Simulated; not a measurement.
What HF and r²SCAN cost for CH6AlMgSi

CH6AlMgSi has 10 atoms, and is taken here as neutral and with spin multiplicity 2. A run at the r²SCAN-D4/def2-SVP level (98 basis functions) finished in 11 s, on 2 threads of an Intel Xeon at 2.5 GHz (Skylake/Cascade Lake).

Neighbour distances include: Al–Si 2.48 Å, Mg–Si 2.65 Å, Si–C 1.83 Å, Mg–C 2.23 Å. Single points, run with an electronic-structure code. Settings: unrestricted. Each run used 2 threads of an Intel Xeon at 2.5 GHz (Skylake/Cascade Lake).

Method     Basis                    Energy (hartree)  Wall time  Notes
r²SCAN-D4  def2-SVP (98 functions)  −773.23810        11 s       no search from other starts
HF         STO-3G (38 functions)    −762.50375        3.6 s

No ratio is drawn from the two times, since the runs differ in settings. ⟨S²⟩ of the unrestricted determinant reaches 0.92, against 0.75 for a pure spin state. A busy host probably lengthened the run of HF/STO-3G.

The r²SCAN-D4/def2-SVP run was launched with:
    dft run input.yaml --threads 2 --pin off --max-ram 4350MiB --events-out events.jsonl --progress --plain --runs-dir runs

Each time is the wall time of a single run on a shared host, where other jobs can slow it. The times of the program are those of a development build of December 2026. Unless noted, its times include a search for a lower state from other starts. The results hold for the settings shown, and need not be converged.
